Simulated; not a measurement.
What PBE and PBE0 cost for MoNF3

MoNF3 has 5 atoms, and is taken here with a charge of +1 and with spin multiplicity 2. A run at the PBE0-D4/def2-TZVP level (164 basis functions) took 9.0 s, on 4 threads of an Arm Neoverse V1, building on an earlier run. Every run below took under a minute.

Neighbour distances: Mo–F 1.85 Å, Mo–N 1.64 Å. Single points, run with an electronic-structure code. Settings: def2-TZVP (164 functions); unrestricted; no search from other starts; core potential; started from an earlier run. Each one ran with 4 threads of an Arm Neoverse V1.

Method     Energy (hartree)  Wall time
PBE-D4     −422.08328        46 s
r²SCAN-D4  −422.26333        16 s
PBE0-D4    −421.98444        9.0 s

No ratio to PBE-D4 is drawn for r²SCAN-D4 or PBE0-D4, because of a start from an earlier run.

The PBE0-D4 run was launched with:
    dft run in.yaml --threads 4 --pin off --events-out ev --progress --plain --max-ram 3916MiB

Times are wall-clock times, each measured once on a shared host, where other jobs can slow it. The program was a development build of December 2026, and later builds may differ in speed. Results belong to these settings; their convergence is not shown here.
